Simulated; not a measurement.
# What SVWN5 and B3LYP cost for C2H5BOZn

C2H5BOZn has 10 atoms, and is taken here with a charge of +1 and with spin multiplicity 2. A run at the B3LYP-D3(BJ)-ATM/pcseg-2 level (246 basis functions) took 14 s, on 4 threads of an Arm Neoverse V2.

Neighbour distances include: Zn–O 1.96 Å, Zn–C 2.04 Å, Zn–B 2.28 Å, B–O 1.33 Å. Single points, computed with an electronic-structure code. Settings: unrestricted. Each one ran with 4 threads of an Arm Neoverse V2.
- SVWN5 (cc-pVTZ, 258 functions; also forces): 6.5 s; energy −1954.04904 hartree
- B3LYP-D3(BJ)-ATM (pcseg-2, 246 functions): 14 s; energy −1958.55344 hartree

No ratio is drawn from the two times, since the runs differ in settings.

The B3LYP-D3(BJ)-ATM/pcseg-2 run was launched with `dft run in.yaml --threads 4 --pin off --events-out ev --progress --plain --max-ram 10444MiB`.

Each time is the wall time of a single run on a host shared with other jobs, which makes it rough. The times of the program are those of a development build of December 2026. Unless noted, its times include a search for a lower state from other starts. Results belong to these settings; their convergence is not shown here.
